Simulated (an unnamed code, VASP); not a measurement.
What r²SCAN cost for Y2AsN3

The system is a crystal of composition Y2AsN3. A relaxation of cell and atoms at the r²SCAN+rVV10 level (6 atoms, 8×8×4 k mesh) finished in 81 s in the unnamed code, on 2 threads of an Arm Neoverse V2.

Starting cell: 6 atoms, space group P-4m2, edges of 3.263, 3.263 and 7.847 Å, angles of 90°, 13.92 Å³ per atom. Relaxation of cell and atoms, run with the unnamed code. Settings: plane waves to 500 eV with PAW; an 8×8×4 k mesh; no spin polarisation. r²SCAN+rVV10 took 81 s on 2 threads of an Arm Neoverse V2. Result: relaxed volume 14.19 Å³/atom, no gap.

The cell is the same as at the start above. Single point with forces, stress and fields on a grid, computed with VASP 6.6.1. Settings: plane waves to 600 eV with PAW (As, N, Y_sv); a 6×6×4 k mesh; no spin polarisation. PBEsol with 1 MPI rank on an Intel Xeon (Emerald Rapids). Result: no gap, pressure −0.2 GPa.

The r²SCAN+rVV10 run was launched with:
    dft run input.yaml --threads 2 --pin off --max-ram 2211MiB --backend cpu --events-out ev --progress --plain --runs-dir out

Times are wall-clock times, each measured once on a shared host, where other jobs can slow it. The unnamed code was a development build of December 2026, and later builds may differ in speed. Results belong to these settings; their convergence is not shown here.
